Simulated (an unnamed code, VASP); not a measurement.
# What r²SCAN cost for Pb3GeTe4

The system is a crystal of composition Pb3GeTe4. A relaxation of cell and atoms at the r²SCAN+rVV10 level (8 atoms, 4×6×4 k mesh) took 6.9 min in the unnamed code, on 4 threads of an Arm Neoverse V2.

Starting cell: 8 atoms, space group Pm, edges of 7.789, 4.362 and 7.633 Å, angles of 90°, 90.2° and 90°, 32.41 Å³ per atom. Relaxation of cell and atoms, computed with the unnamed code. Settings: plane waves to 500 eV with PAW; a 4×6×4 k mesh; no spin polarisation. r²SCAN+rVV10 took 6.9 min on 4 threads of an Arm Neoverse V2. Result: relaxed volume 33.78 Å³/atom, gap 0.44 eV.

The cell is the same as at the start above. Single point with forces and stress, computed with VASP 6.6.1. Settings: plane waves to 500 eV with PAW (Ge_d, Pb_d, Te); a 4×6×4 k mesh; no spin polarisation; PBEsol. Result: no gap, pressure 0.0 GPa, largest force 0.018 eV/Å.

The r²SCAN+rVV10 run was launched with `dft run input.yaml --threads 4 --pin off --max-ram 4608MiB --backend cpu --events-out ev --progress --plain --runs-dir out`.

Each time is the wall time of a single run on a host shared with other jobs, which makes it rough. The times of the unnamed code are those of a development build of December 2026. Gaps are read on the k mesh, which can miss the band edges. Results belong to these settings; their convergence is not shown here.
